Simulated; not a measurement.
# Timings for ScB31P32: PBEsol and HSE06

The system is a supercell of composition ScB31P32 with a charge of −1 per cell. A run at the HSE06 level (64 atoms, 1×1×1 shifted k mesh) finished in 4.5 min, on 7 threads of an Arm Neoverse V2. Every run below took under five minutes.

Cell: 64 atoms, edges of 9.040 Å, angles of 90°, 11.54 Å³ per atom. Single point with forces, populations and analysis of states, run with an electronic-structure code. Settings: plane waves to 420 eV with PAW; a 1×1×1 shifted k mesh; spin-polarised; symmetry off. HSE06 took 4.5 min on 7 threads of an Arm Neoverse V2. Result: largest force 0.189 eV/Å.

At one k point in this cell, the results of HSE06 may be off.

Starting cell: 64 atoms, edges of 9.040 Å, angles of 90°, 11.54 Å³ per atom. Its atoms' positions may differ from those above. Relaxation of the atoms, run with an electronic-structure code. Further output: populations. Settings: plane waves to 420 eV with PAW; a 1×1×1 shifted k mesh; spin-polarised; symmetry off. PBEsol took 1.9 min on 7 threads of an Arm Neoverse V2. Result: gap 0.04 eV, net moment 0.99 μB.

The HSE06 run was launched with `dft run in.yaml --threads 7 --pin off --max-ram 13300MiB --runs-dir r --events-out ev --progress --plain`.

Each time is the wall time of a single run on a host shared with other jobs, which makes it rough. The program was a development build of December 2026, and later builds may differ in speed. With spin, its times can include a search for a lower state. Gaps lie between the cell's highest filled and lowest empty level on the k mesh. Results belong to these settings; their convergence is not shown here.
